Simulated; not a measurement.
# MgAg3: results and run times by method

The system is a crystal of composition MgAg3. A run at the r²SCAN level (4 atoms, 12×12×12 k mesh) took 41 s, on 1 thread of an Intel Xeon at 2.7 GHz. Every run below took under five minutes.

Cell: 4 atoms, space group I4/mmm, edges of 5.094 Å, angles of 131.8°, 131.8° and 70.6°, 18.00 Å³ per atom. Single points with forces and stress, computed with an electronic-structure code. Settings: a 12×12×12 k mesh; no spin polarisation. Each run used 1 thread of an Intel Xeon at 2.7 GHz.
- PBE (plane waves to 420 eV with PAW; also bands on a path, DOS, Bader charges, populations and fields on a grid): 79 s; no gap, pressure 0.0 GPa
- r²SCAN (plane waves to 500 eV with PAW): 41 s; no gap, pressure −2.5 GPa

No cost ratio is given, since the runs differ in settings.

The r²SCAN run was launched with `dft run input.yaml --threads 1 --pin off --max-ram 2560MiB --backend cpu --events-out ev --progress --plain --runs-dir out`.

Each time is the wall time of a single run on a shared host, where other jobs can slow it. The times of the program are those of a development build of December 2026. The results hold for the settings shown, and need not be converged.
